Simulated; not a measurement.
# What PBE and PBE0 cost for CH30Si21

CH30Si21 has 52 atoms, and is taken here with a charge of −1 and with spin multiplicity 2. A run at the PBE0-D4/def2-SVP level (542 basis functions) finished in 26 s, on one NVIDIA H100 GPU and 2 threads of an AMD EPYC 7R13 (Zen 3). Every run below took under a minute.

Neighbour distances: Si–Si 2.34 to 2.36 Å, Si–C 1.91 Å, Si–H 1.51 Å, C–H 1.11 Å. Single points, run with an electronic-structure code. Settings: def2-SVP (542 functions); unrestricted; no search from other starts; density fitting. Each one ran with one NVIDIA H100 GPU and 2 threads of an AMD EPYC 7R13 (Zen 3).

| Method | Energy (hartree) | Wall time | Notes |
| --- | --- | --- | --- |
| PBE-D4 | −6130.77289 | 9.6 s | started from an earlier run |
| revPBE-D4 | −6132.83451 | 11 s | started from an earlier run |
| PBE0-D4 | −6131.39946 | 26 s |  |

No ratio to PBE-D4 is drawn for PBE0-D4, since the runs differ in settings. The highest filled level lies above zero in at least one run, where the extra charge is then held only by the finite basis.

The PBE0-D4 run was launched with `dft run in.yaml --threads 2 --pin off --events-out ev --progress --plain --max-ram 32768MiB --backend cuda --devices 0, --max-vram 18GiB`.

Times are wall-clock times, each measured once on a shared host, where other jobs can slow it. Other jobs may have used the GPU too. The program was a development build of December 2026, and later builds may differ in speed. Results belong to these settings; their convergence is not shown here.
